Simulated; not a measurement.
# SiHOBr at 6 levels of theory: results, times and hardware

SiHOBr has 4 atoms, and is taken here as neutral and with spin multiplicity 1. A run at the CCSD(T)/def2-TZVPP level (135 basis functions) finished in 8.0 s, on 2 threads of an Arm Neoverse V2. Every run below took under ten seconds.

Neighbour distances: Si–Br 2.18 Å, Si–O 1.51 Å, Si–H 1.48 Å. The geometry need not be a minimum. Single points, run with an electronic-structure code. Settings: def2-TZVPP (135 functions). Hardware for each run: 2 threads of an Arm Neoverse V2.
- PBE-D4: 1.1 s; energy −2938.95795 hartree
- r²SCAN-D4: 3.0 s; energy −2939.48931 hartree
- B3LYP-D4: 1.8 s; energy −2939.61814 hartree
- PBE0-D4: 1.6 s; energy −2939.06482 hartree, HOMO–LUMO gap 6.60 eV
- ωB97M-V: 6.0 s; energy −2939.38230 hartree
- CCSD(T) (15 frozen orbitals): 8.0 s; energy −2937.54060 hartree, correlation energy −0.65956 hartree

With matching settings and hardware, r²SCAN-D4 took about 2.8 times as long as PBE-D4, ωB97M-V about 5.7 times and CCSD(T) about 7.6 times.

The CCSD(T) run was launched with `dft run in.yaml --threads 2 --pin off --events-out ev --progress --plain --max-ram 4352MiB`.

Each time is the wall time of a single run on a host shared with other jobs, which makes it rough. The program was a development build of December 2026, and later builds may differ in speed. Unless noted, its times include a search for a lower state from other starts. Results belong to these settings; their convergence is not shown here.
